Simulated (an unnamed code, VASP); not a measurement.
# How long does r²SCAN take for BaMgF4?

The system is a crystal of composition BaMgF4. A relaxation of cell and atoms at the r²SCAN+rVV10 level (6 atoms, 4×4×6 k mesh) needed 37 s in the unnamed code, on 2 threads of an Arm Neoverse V2.

Starting cell: 6 atoms, space group Cmmm, edges of 5.354, 5.354 and 3.485 Å, angles of 90°, 90° and 90.9°, 16.65 Å³ per atom. Relaxation of cell and atoms, run with the unnamed code. Settings: plane waves to 500 eV with PAW; a 4×4×6 k mesh; no spin polarisation. r²SCAN+rVV10 took 37 s on 2 threads of an Arm Neoverse V2. Result: relaxed volume 16.58 Å³/atom, gap 6.46 eV.

The cell is the same as at the start above. Single point with forces and stress, computed with VASP 6.6.1. Settings: plane waves to 600 eV with PAW (Ba_sv, F, Mg); a 4×4×6 k mesh; no spin polarisation; PBEsol. Result: gap 5.69 eV, pressure 0.7 GPa, largest force 0.207 eV/Å.

The r²SCAN+rVV10 run was launched with `dft run input.yaml --threads 2 --pin off --max-ram 2211MiB --backend cpu --events-out ev --progress --plain --runs-dir out`.

Each time is the wall time of a single run on a host shared with other jobs, which makes it rough. The times of the unnamed code are those of a development build of December 2026. Gaps are read on the k mesh, which can miss the band edges. The results hold for the settings shown, and need not be converged.
